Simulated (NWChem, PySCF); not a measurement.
How long does MP2 take for C4H3O?

C4H3O (SMILES C#CCC#[O+]) has 8 atoms, and is taken here with a charge of +1 and with spin multiplicity 1. A run at the MP2/aug-cc-pVDZ level (142 basis functions) took 6.6 s in PySCF, on 1 thread of an Arm Neoverse V1.

Neighbour distances: C–O 1.12 Å, C–C 1.20 to 1.47 Å, C–H 1.05 to 1.10 Å. Single points with forces, run with NWChem 7.3.0. Hardware for each run: 1 thread of an Intel Xeon Platinum 8375C (Ice Lake).

Method  Basis                  Energy (hartree)  HOMO–LUMO gap (eV)  Notes
HF      3-21G (51 functions)   −226.43323        –
B3LYP   6-31G* (81 functions)  −229.04409        4.85                Cartesian functions

The geometry is the same as above. Single point, computed with PySCF 2.14.0. Settings: aug-cc-pVDZ (142 functions). MP2 (5 frozen orbitals) took 6.6 s on 1 thread of an Arm Neoverse V1. Result: energy −228.43283 hartree, correlation energy −0.69514 hartree.

The MP2/aug-cc-pVDZ run was launched with:
    OMP_NUM_THREADS=1 python job.py

Times are wall-clock times, each measured once on a shared host, where other jobs can slow it. Results belong to these settings; their convergence is not shown here.
